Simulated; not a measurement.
# How long does HSE06 take for Al47N47Te?

The system is a supercell of composition Al47N47Te with a charge of −2 per cell. A run at the HSE06 level (95 atoms, 1×1×1 shifted k mesh) took 2.9 min, on 8 threads of an Arm Neoverse V2, building on an earlier run. Every run below took under five minutes.

Cell: 95 atoms, edges of 10.842, 10.842 and 10.035 Å, angles of 90°, 90° and 120°, 10.75 Å³ per atom. Single points with forces, run with an electronic-structure code. Settings: no spin polarisation. Hardware for each run: 8 threads of an Arm Neoverse V2.

| Method | Basis | k mesh | Gap (eV) | Largest force (eV/Å) | Wall time | Notes |
| --- | --- | --- | --- | --- | --- | --- |
| PBE | PAW (an earlier set), 420 eV | 2×2×2 shifted | 2.80 | 0.044 | 41 s | started from an earlier run; also populations and analysis of states |
| r²SCAN | PAW (an earlier set), 500 eV | 1×1×1 shifted | 3.70 | 0.457 | 16 s |  |
| HSE06 | PAW (an earlier set), 420 eV | 1×1×1 shifted | 4.31 | 0.359 | 2.9 min | started from an earlier run; also populations and analysis of states |

No ratio to PBE is drawn for r²SCAN or HSE06, since the runs differ in settings.

The HSE06 run was launched with `dft run input.yaml --threads 8 --pin off --max-ram 18841MiB --backend cpu --events-out ev --progress --plain --runs-dir out`.

Times are wall-clock times, each measured once on a shared host, where other jobs can slow it. The times of the program are those of a development build of December 2026. Gaps lie between the cell's highest filled and lowest empty level on the k mesh. Results belong to these settings; their convergence is not shown here.
